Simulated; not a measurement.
# Timings for Ga12NO18: PBE, HSE06 and more

The system is a supercell of composition Ga12NO18 with a charge of −1 per cell. A run at the HSE06 level (31 atoms, 1×1×1 shifted k mesh) took 18 s, on 8 threads of an Intel Xeon Platinum 8375C (Ice Lake). Every run below took under a minute.

Cell: 31 atoms, edges of 9.250, 5.877 and 6.416 Å, angles of 103.3°, 103.9° and 90°, 10.61 Å³ per atom. Single points with forces, run with an electronic-structure code. Settings: no spin polarisation. Hardware for each run: 8 threads of an Intel Xeon Platinum 8375C (Ice Lake).
- LDA (plane waves to 420 eV with PAW (an earlier set); 1×1×1 shifted mesh): 1.5 s; gap 2.40 eV, largest force 0.292 eV/Å
- PBE (plane waves to 420 eV with PAW (an earlier set); 2×2×2 shifted mesh): 3.9 s; gap 1.76 eV, largest force 0.064 eV/Å
- r²SCAN (plane waves to 500 eV with PAW (an earlier set); 1×1×1 shifted mesh): 3.1 s; gap 3.05 eV, largest force 0.230 eV/Å
- HSE06 (plane waves to 420 eV with PAW (an earlier set); 1×1×1 shifted mesh): 18 s; gap 4.41 eV, largest force 0.289 eV/Å

On like hardware and at like settings, HSE06 took about 13 times as long as LDA. No ratio to LDA is drawn for r²SCAN, since the runs differ in settings. The gap is 2.01 eV wider with HSE06 than with LDA. At one k point in this cell, the results of HSE06 may be off.

The HSE06 run was launched with `dft run input.yaml --threads 8 --pin off --max-ram 19783MiB --backend cpu --events-out ev --progress --plain --runs-dir out`.

Times are wall-clock times, each measured once on a shared host, where other jobs can slow it. The times of the program are those of a development build of December 2026. Gaps lie between the cell's highest filled and lowest empty level on the k mesh. The 1×1×1 mesh is coarse, and a denser one would cost more. The results hold for the settings shown, and need not be converged.
